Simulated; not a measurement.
# InBHOCl at 3 levels of theory: results, times and hardware

InBHOCl has 5 atoms, and is taken here as neutral and with spin multiplicity 1. A run at the CCSD(T)/def2-TZVP level (155 basis functions) needed 2.6 min, on 1 thread of an AMD EPYC (Zen 3). Every run below took under five minutes.

Neighbour distances include: In–Cl 3.01 Å, In–O 2.19 Å, B–Cl 1.88 Å, B–O 1.29 Å. Single points, computed with an electronic-structure code. Settings: core potential. Each run used 1 thread of an AMD EPYC (Zen 3).
- PBE0 (def2-TZVPD, 188 functions; also forces): 23 s; energy −750.94240 hartree, HOMO–LUMO gap 5.44 eV, dipole 2.95 D
- CCSD(T) (def2-TZVP, 155 functions; 11 frozen orbitals): 2.6 min; energy −749.87228 hartree, correlation energy −0.83096 hartree

No cost ratio is given, since the runs differ in settings.

Another geometry was used too. Neighbour distances include: In–Cl 2.75 Å, In–O 2.29 Å, B–Cl 1.87 Å, B–O 1.26 Å. Single point, run with an electronic-structure code. Settings: def2-SVP (77 functions); no search from other starts; core potential. r²SCAN-D4 took 4.5 s on 1 thread of an AMD EPYC (Zen 3). Result: energy −750.91389 hartree, HOMO–LUMO gap 4.00 eV.

The CCSD(T)/def2-TZVP run was launched with `dft run input.yaml --threads 1 --pin off --max-ram 2610MiB --events-out events.jsonl --progress --plain --runs-dir runs`.

Times are wall-clock times, each measured once on a host shared with other jobs, which makes it rough. The program was a development build of December 2026, and later builds may differ in speed. Unless noted, its times include a search for a lower state from other starts. The results hold for the settings shown, and need not be converged.
